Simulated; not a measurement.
# What HF and r²SCAN cost for BSiPH4F

BSiPH4F (SMILES FB[PH2+][SiH]) has 8 atoms, and is taken here with a charge of +1 and with spin multiplicity 1. A run at the r²SCAN-D4/def2-SVP level (84 basis functions) needed 0.66 s, on 2 threads of an Intel Xeon 6975P-C (Granite Rapids). Every run below took under ten seconds.

Neighbour distances include: Si–P 2.34 Å, B–P 1.93 Å, B–F 1.29 Å, P–H 1.38 to 1.39 Å. Single points, computed with an electronic-structure code. Each one ran with 2 threads of an Intel Xeon 6975P-C (Granite Rapids).

| Method | Basis | Energy (hartree) | HOMO–LUMO gap (eV) | Wall time | Notes |
| --- | --- | --- | --- | --- | --- |
| r²SCAN-D4 | def2-SVP (84 functions) | −757.23606 | 2.41 | 0.66 s | no search from other starts |
| HF | STO-3G (32 functions) | −747.11779 | – | 0.10 s |  |

No cost ratio is given, since the runs differ in settings.

The r²SCAN-D4/def2-SVP run was launched with `dft run input.yaml --threads 2 --pin off --max-ram 4350MiB --events-out events.jsonl --progress --plain --runs-dir runs`.

Times are wall-clock times, each measured once on a shared host, where other jobs can slow it. The times of the program are those of a development build of December 2026. Unless noted, its times include a search for a lower state from other starts. The results hold for the settings shown, and need not be converged.
